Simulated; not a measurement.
ZrAu12 at 5 levels of theory: results, times and hardware

ZrAu12 has 13 atoms, and is taken here as neutral and with spin multiplicity 1. A run at the RPA@PBE/def2-TZVP level (520 basis functions) finished in 12 s, on one NVIDIA H100 GPU and 2 threads of an AMD EPYC 7R13 (Zen 3), building on an earlier run. Every run below took under a minute.

Neighbour distances: Au–Au 2.75 to 3.07 Å, Zr–Au 2.78 to 3.87 Å. Single points, run with an electronic-structure code. Settings: def2-TZVP (520 functions); no search from other starts; core potential; started from an earlier run. Hardware for each run: one NVIDIA H100 GPU and 2 threads of an AMD EPYC 7R13 (Zen 3).

Method     Energy (hartree)  Correlation energy (hartree)  HOMO–LUMO gap (eV)  Dipole (D)  Wall time  Notes
PBE-D4     −1677.14711       –                             0.83                0.83        4.7 s      density fitting; also forces
r²SCAN-D4  −1677.31962       –                             0.93                –           5.0 s      density fitting
PBE0-D4    −1676.49885       –                             1.95                –           4.8 s      density fitting
MP2        −1670.36980       −6.00626                      –                   –           7.0 s      no frozen orbitals
RPA@PBE    −1671.29852       −7.28022                      –                   –           12 s       no frozen orbitals

No ratio to PBE-D4 is drawn for the higher levels, since the runs differ in settings.

The RPA@PBE run was launched with:
    dft run in.yaml --threads 2 --pin off --events-out ev --progress --plain --max-ram 22528MiB --backend cuda --devices 0, --max-vram 18GiB

Times are wall-clock times, each measured once on a shared host, where other jobs can slow it. Other jobs may have used the GPU too. The program was a development build of December 2026, and later builds may differ in speed. Results belong to these settings; their convergence is not shown here.
